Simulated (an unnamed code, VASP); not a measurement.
# What PBE and r²SCAN cost for Hf3Te

The system is a crystal of composition Hf3Te. A relaxation of cell and atoms at the r²SCAN level (4 atoms, 12×12×12 k mesh) finished in 25 min in VASP, with 1 MPI rank on an AMD EPYC (Zen 5).

Starting cell: 4 atoms, space group Fm-3m, edges of 4.968 Å, angles of 60°, 21.67 Å³ per atom. Relaxation of cell and atoms, run with VASP 6.6.1. Settings: plane waves to 550 eV with PAW (Hf_pv, Te); a 12×12×12 k mesh; no spin polarisation. r²SCAN took 25 min with 1 MPI rank on an AMD EPYC (Zen 5). Result: relaxed volume 21.49 Å³/atom, no gap.

The time of r²SCAN includes a first relaxation with PBE, which took 3.6 min.

Starting cell: 4 atoms, space group Fm-3m, edges of 5.536 Å, angles of 60°, 30.00 Å³ per atom. Relaxation of cell and atoms, run with the unnamed code. Settings: plane waves to 420 eV with PAW; a 4×4×4 k mesh; no spin polarisation; PBE. Result: relaxed volume 22.05 Å³/atom, no gap.

Each step of the r²SCAN run was launched with `mpirun -np 1 vasp_std > vasp.out`.

Each time is the wall time of a single run on a shared host, where other jobs can slow it. Results belong to these settings; their convergence is not shown here.
